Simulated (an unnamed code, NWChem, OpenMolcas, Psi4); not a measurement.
How long does CCSD(T) take for SiNH3OCl?

SiNH3OCl has 7 atoms, and is taken here with a charge of +1 and with spin multiplicity 1. A run at the CCSD(T)/def2-SVP level (79 basis functions) took 23 s in the unnamed code, on 1 thread of an Arm Neoverse V1.

Neighbour distances include: Si–Cl 2.06 Å, Si–O 1.62 Å, Si–N 1.74 Å, Si–H 1.47 Å. Single points, run with the unnamed code. Settings: def2-SVP (79 functions). Hardware for each run: 1 thread of an Arm Neoverse V1.

Method    Energy (hartree)  Correlation energy (hartree)  HOMO–LUMO gap (eV)  Wall time  Notes
PBE       −880.29594        –                             –                   7.8 s
SVWN5     −877.14254        –                             –                   5.1 s
r²SCAN    −880.64735        –                             0.34                18 s
HF        −878.80233        –                             8.93                2.6 s
HSE06     −880.32278        –                             1.28                8.4 s
PBE0      −880.34182        –                             2.04                8.1 s
ωB97M-V   −880.67203        –                             6.13                1.8 min
PBE-QIDH  −880.07942        –                             –                   9.3 s      12 frozen orbitals
MP2       −879.33555        −0.53322                      –                   5.1 s      12 frozen orbitals
RPA@PBE0  −879.59609        −0.84694                      –                   17 s       12 frozen orbitals
CCSD(T)   −879.41506        −0.61273                      –                   23 s       12 frozen orbitals

On like hardware and at like settings, ωB97M-V took about 42 times as long as HF. No ratio to HF is drawn for some of the others, because of different settings, searches for a lower state or possibly different loads on the hosts. MP2 gives 87 % of the correlation energy of CCSD(T). The T1 diagnostic reaches 0.062, so coupled cluster is less dependable here than usual.

The geometry is the same as above. Single points, computed with Psi4 1.11. Settings: def2-SVP (79 functions).

Method  Energy (hartree)  Correlation energy (hartree)  HOMO–LUMO gap (eV)  Hardware                                             Notes
revPBE  −880.59319        –                             0.03                1 thread, AMD EPYC 9R45 (Zen 5)
M06-L   −880.75881        –                             0.33                1 thread, AMD EPYC 9R45 (Zen 5)
HF      −878.80233        –                             8.93                1 thread, AMD EPYC 7R43 (Zen 3)
PBE0    −880.34182        –                             2.04                1 thread, AMD EPYC 9R45 (Zen 5)                      also forces
B2PLYP  −880.36658        –                             –                   1 thread, Intel Xeon Platinum 8259CL (Cascade Lake)  12 frozen orbitals; density fitting for correlation
MP2     −879.33555        −0.53322                      –                   1 thread, AMD EPYC 7R43 (Zen 3)                      12 frozen orbitals
MP3     −879.37015        −0.56782                      –                   1 thread, Intel Xeon Platinum 8259CL (Cascade Lake)  12 frozen orbitals

The geometry is the same as above. Single points, run with OpenMolcas 26.06. Settings: def2-SVP (79 functions). Each one ran with 1 thread of an Intel Xeon Platinum 8259CL (Cascade Lake).

Method   Energy (hartree)  Correlation energy (hartree)  HOMO–LUMO gap (eV)  Notes
PBE      −880.29594        –                             0.01
r²SCAN   −880.64734        –                             0.34
HF       −878.80233        –                             8.93
PBE0     −880.34182        –                             2.04
B2PLYP   −880.36659        –                             –                   12 frozen orbitals
MP2      −879.33555        −0.53322                      –                   12 frozen orbitals
CCSD(T)  −879.41506        −0.61273                      –                   12 frozen orbitals

MP2 gives 87 % of the correlation energy of CCSD(T).

The geometry is the same as above. Single points, run with NWChem 7.3.0. Settings: def2-SVP (79 functions). Hardware for each run: 1 thread of an Intel Xeon at 2.3 GHz.

Method   Energy (hartree)  Correlation energy (hartree)  HOMO–LUMO gap (eV)  Notes
HF       −878.80233        –                             8.93
PBE0     −880.34182        –                             2.04
MP2      −879.33555        −0.53322                      –                   12 frozen orbitals
CCSD(T)  −879.41506        −0.61273                      –                   12 frozen orbitals

No ratio to HF is drawn for PBE0, MP2 or CCSD(T), since the runs differ in settings. MP2 gives 87 % of the correlation energy of CCSD(T).

The CCSD(T) (unnamed code) run was launched with:
    dft run molecule.yaml --threads 1 --pin off --max-ram 3480MiB --events-out events.jsonl --progress --plain --runs-dir runs

Times are wall-clock times, each measured once on a shared host, where other jobs can slow it. The unnamed code was a development build of December 2026, and later builds may differ in speed. Unless noted, its times include a search for a lower state from other starts. The results hold for the settings shown, and need not be converged.
